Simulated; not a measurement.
AlSiH2O at 2 levels of theory: results, times and hardware

AlSiH2O has 5 atoms, and is taken here with a charge of +1 and with spin multiplicity 3, which need not be its ground state. A run at the r²SCAN-D4/def2-SVP level (60 basis functions) finished in 0.82 s, on 2 threads of an Intel Xeon 6975P-C (Granite Rapids).

Neighbour distances: Al–Si 2.48 Å, Al–O 1.62 Å, Al–H 1.52 Å, O–H 0.95 Å. Single points, computed with an electronic-structure code. Settings: unrestricted. Each run used 2 threads of an Intel Xeon 6975P-C (Granite Rapids).

Method     Basis                    Energy (hartree)  Wall time  Notes
r²SCAN-D4  def2-SVP (60 functions)  −607.68593        0.82 s     no search from other starts
HF         STO-3G (25 functions)    −599.39510        0.22 s

No cost ratio is given, since the runs differ in settings.

The r²SCAN-D4/def2-SVP run was launched with:
    dft run input.yaml --threads 2 --pin off --max-ram 4350MiB --events-out events.jsonl --progress --plain --runs-dir runs

Times are wall-clock times, each measured once on a shared host, where other jobs can slow it. The program was a development build of December 2026, and later builds may differ in speed. Unless noted, its times include a search for a lower state from other starts. Results belong to these settings; their convergence is not shown here.
